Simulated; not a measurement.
# Timings for C2H6O4P: PBE, CCSD(T) and more

C2H6O4P has 13 atoms, and is taken here as neutral and with spin multiplicity 2. A run at the CCSD(T)/def2-SVP level (132 basis functions) finished in 75 s, on 8 threads of an Arm Neoverse V2. Every run below took under five minutes.

Neighbour distances: P–O 1.53 to 1.61 Å, C–O 1.43 Å, C–H 1.10 Å. Single points, run with an electronic-structure code. Settings: def2-SVP (132 functions); unrestricted. Hardware for each run: 8 threads of an Arm Neoverse V2.

| Method | Energy (hartree) | Correlation energy (hartree) | Wall time | Notes |
| --- | --- | --- | --- | --- |
| PBE | −721.09970 | – | 2.5 s |  |
| SVWN5 | −717.55582 | – | 1.4 s |  |
| r²SCAN | −721.45597 | – | 5.1 s |  |
| HF | −719.01478 | – | 3.9 s |  |
| B3LYP | −721.68272 | – | 2.8 s |  |
| PBE0-D4 | −721.13688 | – | 3.0 s |  |
| ωB97M-V | −721.51337 | – | 11 s |  |
| B2PLYP | −721.18180 | – | 5.1 s | 11 frozen orbitals |
| MP2 | −720.10477 | −1.08999 | 4.8 s | 11 frozen orbitals |
| RPA@PBE | −720.67040 | −1.75418 | 4.2 s | 11 frozen orbitals |
| CCSD(T) | −720.19961 | −1.18483 | 75 s | 11 frozen orbitals |

No ratio to PBE is drawn for the higher levels, because of different settings or searches for a lower state. MP2 gives 92 % of the correlation energy of CCSD(T).

The CCSD(T) run was launched with `dft run in.yaml --threads 8 --pin off --max-ram 17400MiB --events-out events.jsonl --progress --plain --runs-dir runs`.

Times are wall-clock times, each measured once on a shared host, where other jobs can slow it. The times of the program are those of a development build of December 2026. Unless noted, its times include a search for a lower state from other starts. The results hold for the settings shown, and need not be converged.
